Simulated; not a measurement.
# How long does PBE0 take for C12H14Ga2?

C12H14Ga2 has 28 atoms, and is taken here with a charge of +1 and with spin multiplicity 2. A run at the PBE0-D4/def2-SVP level (302 basis functions) took 79 s, on 4 threads of an Arm Neoverse V1. Every run below took under five minutes.

Neighbour distances include: Ga–Ga 2.65 Å, Ga–C 2.17 to 2.19 Å, C–C 1.40 to 1.42 Å, Ga–H 1.57 Å. Single points, run with an electronic-structure code. Settings: def2-SVP (302 functions); unrestricted; no search from other starts. Hardware for each run: 4 threads of an Arm Neoverse V1.

| Method | Energy (hartree) | Wall time | Notes |
| --- | --- | --- | --- |
| PBE-D4 | −4313.09941 | 62 s | started from an earlier run |
| PBE0-D4 | −4313.21663 | 79 s |  |

No ratio is drawn from the two times, since the runs differ in settings.

The PBE0-D4 run was launched with `dft run in.yaml --threads 4 --pin off --events-out ev --progress --plain --max-ram 6963MiB`.

Times are wall-clock times, each measured once on a host shared with other jobs, which makes it rough. The program was a development build of December 2026, and later builds may differ in speed. The results hold for the settings shown, and need not be converged.
